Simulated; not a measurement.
# What r²SCAN and B3LYP cost for C6H14S

C6H14S (SMILES CC(C)C(C)(C)S) has 21 atoms, and is taken here as neutral and with spin multiplicity 3, which need not be its ground state. A run at the B3LYP-D4/def2-TZVP level (307 basis functions) finished in 7.5 s, on 4 threads of an AMD EPYC 9R45 (Zen 5). Every run below took under ten seconds.

Neighbour distances: C–S 1.86 Å, C–C 1.53 to 1.56 Å, S–H 1.34 Å, C–H 1.09 to 1.10 Å. Single point with forces, computed with an electronic-structure code. Settings: def2-TZVP (307 functions); unrestricted. B3LYP-D4 took 7.5 s on 4 threads of an AMD EPYC 9R45 (Zen 5). Result: energy −635.23292 hartree, dipole 1.62 D.

Another geometry was used too. Neighbour distances: C–S 1.86 Å, C–C 1.53 to 1.54 Å, S–H 1.33 Å, C–H 1.09 to 1.10 Å. Single point, run with an electronic-structure code. Settings: def2-SVP (172 functions); unrestricted; no search from other starts. r²SCAN-D4 took 4.2 s on 4 threads of an AMD EPYC 7R43 (Zen 3). Result: energy −634.59672 hartree.

The B3LYP-D4/def2-TZVP run was launched with `dft run input.yaml --threads 4 --pin off --max-ram 11264MiB --backend cpu --events-out ev --progress --plain --runs-dir out`.

Times are wall-clock times, each measured once on a shared host, where other jobs can slow it. The program was a development build of December 2026, and later builds may differ in speed. Unless noted, its times include a search for a lower state from other starts. The results hold for the settings shown, and need not be converged.
